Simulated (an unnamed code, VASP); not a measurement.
# The cost of calculations on CsGaH4

The system is a crystal of composition CsGaH4. A relaxation of cell and atoms at the r²SCAN+rVV10 level (6 atoms, 8×8×4 k mesh) needed 98 min in VASP, with 1 MPI rank on an AMD EPYC (Zen 5).

Starting cell: 6 atoms, space group C2/m, edges of 5.250, 5.250 and 7.079 Å, angles of 130.7°, 130.7° and 36.5°, 14.06 Å³ per atom. Relaxation of cell and atoms, computed with VASP 6.6.1. Settings: plane waves to 550 eV with PAW (Cs_sv, Ga_d, H); an 8×8×4 k mesh; no spin polarisation. r²SCAN+rVV10 took 98 min with 1 MPI rank on an AMD EPYC (Zen 5). Result: relaxed volume 14.46 Å³/atom, gap 1.50 eV.

The time of r²SCAN+rVV10 includes a first relaxation with PBE, which took 17 min.

Starting cell: 6 atoms, space group P1, edges of 5.153, 5.225 and 7.026 Å, angles of 129.7°, 129.4° and 37.3°, 14.14 Å³ per atom. Relaxation of cell and atoms, run with the unnamed code. Further output: fields on a grid. Settings: plane waves to 420 eV with PAW; a 6×6×4 k mesh; no spin polarisation; PBEsol. Result: relaxed volume 18.19 Å³/atom, gap 4.37 eV.

Each step of the r²SCAN+rVV10 run was launched with `mpirun -np 1 vasp_std > vasp.out`.

Times are wall-clock times, each measured once on a host shared with other jobs, which makes it rough. Gaps are read on the k mesh, which can miss the band edges. Results belong to these settings; their convergence is not shown here.
